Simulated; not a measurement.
# CH2MgNNa at 2 levels of theory: results, times and hardware

CH2MgNNa has 6 atoms, and is taken here as neutral and with spin multiplicity 1. A run at the r²SCAN-D4/def2-SVP level (71 basis functions) finished in 2.2 s, on 1 thread of an Arm Neoverse V2. Every run below took under ten seconds.

Neighbour distances include: Na–Mg 2.78 Å, Mg–C 2.36 Å, Na–N 2.24 Å, Na–C 2.50 Å. Single points, computed with an electronic-structure code. Each one ran with 1 thread of an Arm Neoverse V2.

| Method | Basis | Energy (hartree) | Wall time | Notes |
| --- | --- | --- | --- | --- |
| r²SCAN-D4 | def2-SVP (71 functions) | −456.03892 | 2.2 s | no search from other starts |
| HF | STO-3G (30 functions) | −449.03309 | 0.14 s |  |

No ratio is drawn from the two times, since the runs differ in settings.

The r²SCAN-D4/def2-SVP run was launched with `dft run input.yaml --threads 1 --pin off --max-ram 2610MiB --events-out events.jsonl --progress --plain --runs-dir runs`.

Times are wall-clock times, each measured once on a host shared with other jobs, which makes it rough. The program was a development build of December 2026, and later builds may differ in speed. Unless noted, its times include a search for a lower state from other starts. Results belong to these settings; their convergence is not shown here.
